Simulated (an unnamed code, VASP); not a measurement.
# How long does r²SCAN take for NaCuS2?

The system is a crystal of composition NaCuS2. A relaxation of the atoms at the r²SCAN level (8 atoms, 6×3×3 k mesh) finished in 93 s in the unnamed code, on 2 threads of an Arm Neoverse V1, building on an earlier run.

Starting cell: 8 atoms, space group R-3m, edges of 3.425, 6.850 and 7.056 Å, angles of 76°, 90° and 60°, 17.20 Å³ per atom. Relaxation of the atoms, run with the unnamed code. Further output: DOS, Bader charges, populations and fields on a grid. Settings: plane waves to 500 eV with PAW; a 6×3×3 k mesh; spin-polarised; started from an earlier run. r²SCAN took 93 s on 2 threads of an Arm Neoverse V1. Result: no gap.

Starting cell: 4 atoms, space group R-3m, edges of 6.784 Å, angles of 30.6°, 17.91 Å³ per atom. Relaxation of cell and atoms, computed with VASP 6.6.1. Settings: plane waves to 600 eV with PAW (Cu, Na_pv, S); an 18×18×18 k mesh; no spin polarisation; PBE. Result: relaxed volume 17.98 Å³/atom, no gap.

The r²SCAN run was launched with `dft run input.yaml --threads 2 --pin off --max-ram 4096MiB --backend cpu --events-out ev --progress --plain --runs-dir out`.

Times are wall-clock times, each measured once on a shared host, where other jobs can slow it. The times of the unnamed code are those of a development build of December 2026. The results hold for the settings shown, and need not be converged.
